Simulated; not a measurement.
# How long does CCSDTQ take for GeAsH2?

GeAsH2 has 4 atoms, and is taken here as neutral and with spin multiplicity 4, which need not be its ground state. A run at the CCSDTQ/cc-pVDZ level (64 basis functions) took 46 s, on one NVIDIA H100 GPU and 2 threads of an AMD EPYC 7R13 (Zen 3).

Neighbour distances: Ge–As 2.22 Å, Ge–H 1.54 Å. Single points, run with an electronic-structure code.

| Method | Basis | Energy (hartree) | Correlation energy (hartree) | Wall time | Hardware | Notes |
| --- | --- | --- | --- | --- | --- | --- |
| LDA | cc-pVTZ (114 functions) | −4307.57731 | – | 6.5 s | 1 × NVIDIA H100 + 2 threads, AMD EPYC 7R13 (Zen 3) | unrestricted |
| PBE | cc-pVTZ (114 functions) | −4313.39565 | – | 4.4 s | 1 × NVIDIA H100 + 2 threads, AMD EPYC 7R13 (Zen 3) | unrestricted |
| r²SCAN | cc-pVTZ (114 functions) | −4314.03669 | – | 5.0 s | 1 × NVIDIA H100 + 2 threads, AMD EPYC 7R13 (Zen 3) | unrestricted |
| HF | cc-pVTZ (114 functions) | −4310.74864 | – | 3.1 s | 1 thread, AMD EPYC 7R13 (Zen 3) | unrestricted |
| B3LYP | cc-pVTZ (114 functions) | −4314.14056 | – | 4.9 s | 1 × NVIDIA H100 + 2 threads, AMD EPYC 7R13 (Zen 3) | unrestricted |
| PBE0 | cc-pVTZ (114 functions) | −4313.52017 | – | 5.5 s | 1 × NVIDIA H100 + 2 threads, AMD EPYC 7R13 (Zen 3) | unrestricted |
| ωB97M-V | cc-pVTZ (114 functions) | −4313.80600 | – | 7.5 s | 1 × NVIDIA H100 + 2 threads, AMD EPYC 7R13 (Zen 3) | unrestricted |
| B2PLYP | cc-pVTZ (114 functions) | −4313.22160 | – | 7.0 s | 1 × NVIDIA H100 + 2 threads, AMD EPYC 7R13 (Zen 3) | 28 frozen orbitals; unrestricted |
| RPA@PBE | cc-pVTZ (114 functions) | −4311.09594 | −0.38970 | 6.0 s | 1 × NVIDIA H100 + 2 threads, AMD EPYC 7R13 (Zen 3) | 28 frozen orbitals; unrestricted |
| CCSD(T) | cc-pVTZ (114 functions) | −4310.97934 | −0.23069 | 10 s | 1 × NVIDIA H100 + 2 threads, AMD EPYC 7R13 (Zen 3) | 28 frozen orbitals; unrestricted |
| CCSDT(Q) | cc-pVTZ (114 functions) | −4310.98108 | −0.23244 | 29 s | 1 × NVIDIA H100 + 2 threads, AMD EPYC 7R13 (Zen 3) | 28 frozen orbitals; unrestricted |
| CCSDTQ | cc-pVDZ (64 functions) | −4310.78938 | −0.19437 | 46 s | 1 × NVIDIA H100 + 2 threads, AMD EPYC 7R13 (Zen 3) | 28 frozen orbitals; restricted open-shell |

No ratio to PBE/cc-pVTZ is drawn for the higher levels, because of different settings or searches for a lower state. CCSDT(Q)/cc-pVTZ lies 1.74 millihartree below CCSD(T)/cc-pVTZ.

The CCSDTQ/cc-pVDZ run was launched with `dft run in.yaml --threads 2 --pin off --events-out ev --progress --plain --max-ram 24576MiB --backend cuda --devices 0, --max-vram 18GiB`.

Each time is the wall time of a single run on a shared host, where other jobs can slow it. Other jobs may have used the GPU too. The times of the program are those of a development build of December 2026. Unless noted, its times include a search for a lower state from other starts. The results hold for the settings shown, and need not be converged.
